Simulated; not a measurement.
# Timings for GeSiH3Cl2F: HF and r²SCAN

GeSiH3Cl2F (SMILES [F][GeH]([Cl])[SiH2]Cl) has 8 atoms, and is taken here as neutral and with spin multiplicity 1. A run at the r²SCAN-D4/def2-SVP level (115 basis functions) finished in 2.8 s, on 2 threads of an Intel Xeon Platinum 8259CL (Cascade Lake). Every run below took under ten seconds.

Neighbour distances include: Ge–Cl 2.11 Å, Ge–Si 2.39 Å, Ge–F 1.79 Å, Si–Cl 1.99 Å. Single points, run with an electronic-structure code. Each one ran with 2 threads of an Intel Xeon Platinum 8259CL (Cascade Lake).

| Method | Basis | Energy (hartree) | HOMO–LUMO gap (eV) | Wall time | Notes |
| --- | --- | --- | --- | --- | --- |
| r²SCAN-D4 | def2-SVP (115 functions) | −3387.81299 | 5.78 | 2.8 s | no search from other starts |
| HF | STO-3G (53 functions) | −3346.43705 | – | 0.48 s |  |

No ratio is drawn from the two times, since the runs differ in settings.

The r²SCAN-D4/def2-SVP run was launched with `dft run input.yaml --threads 2 --pin off --max-ram 4350MiB --events-out events.jsonl --progress --plain --runs-dir runs`.

Times are wall-clock times, each measured once on a shared host, where other jobs can slow it. The times of the program are those of a development build of December 2026. Unless noted, its times include a search for a lower state from other starts. Results belong to these settings; their convergence is not shown here.
